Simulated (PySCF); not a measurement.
# How long does PBE0 take for C8H7F?

C8H7F (SMILES Cc1cc(F)c2c(c1)C2) has 16 atoms, and is taken here as neutral and with spin multiplicity 1. An NMR calculation at the PBE0/pcSseg-1 level (188 basis functions) needed 37 s in PySCF, on 1 thread of an Intel Xeon Platinum 8488C (Sapphire Rapids). Every run below took under a minute.

Neighbour distances: C–F 1.35 Å, C–C 1.35 to 1.50 Å, C–H 1.08 to 1.09 Å. NMR calculations, computed with PySCF 2.14.0 (with in-house routines). Settings: density fitting. Each one ran with 1 thread of an Intel Xeon Platinum 8488C (Sapphire Rapids).

| Method | Basis | Mean C shielding (ppm) | Mean H shielding (ppm) | HOMO–LUMO gap (eV) | Wall time | Notes |
| --- | --- | --- | --- | --- | --- | --- |
| OLYP | 6-311G** (204 functions) | 87.2 | 28.09 | 4.75 | 58 s | also field gradients and a triplet excitation |
| PBE0 | pcSseg-1 (188 functions) | 80.7 | 27.61 | 6.60 | 37 s | also field gradients |
| X3LYP | def2-SVP (161 functions) | 92.2 | 28.01 | 6.38 | 27 s |  |

No ratio to OLYP/6-311G** is drawn for PBE0/pcSseg-1 or X3LYP/def2-SVP, since the runs differ in settings.

Each time is the wall time of a single run on a host shared with other jobs, which makes it rough. Results belong to these settings; their convergence is not shown here.
